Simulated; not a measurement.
# The cost of calculations on WS3

The system is a crystal of composition WS3. A relaxation of cell and atoms at the r²SCAN level (8 atoms, 4×4×4 k mesh) took 2.5 min, on 1 thread of an Intel Xeon Platinum 8375C (Ice Lake). Every run below took under five minutes.

Starting cell: 8 atoms, space group Pm-3n, edges of 5.474 Å, angles of 90°, 20.51 Å³ per atom. Relaxations of cell and atoms, run with an electronic-structure code. Settings: a 4×4×4 k mesh.

| Method | Basis | Relaxed volume (Å³/atom) | Gap (eV) | Wall time | Hardware | Notes |
| --- | --- | --- | --- | --- | --- | --- |
| PBE | PAW, 420 eV | 14.87 | none | 25 s | 1 thread, Arm Neoverse V2 | no spin polarisation |
| r²SCAN | PAW, 500 eV | 14.83 | none | 2.5 min | 1 thread, Intel Xeon Platinum 8375C (Ice Lake) | spin-polarised; also populations |

No ratio is drawn from the two times, since the runs differ in hardware and settings.

The r²SCAN run was launched with `dft run input.yaml --threads 1 --pin off --max-ram 2560MiB --backend cpu --events-out ev --progress --plain --runs-dir out`.

Times are wall-clock times, each measured once on a shared host, where other jobs can slow it. The times of the program are those of a development build of December 2026. Some runs may not have reached the lowest state. Results belong to these settings; their convergence is not shown here.
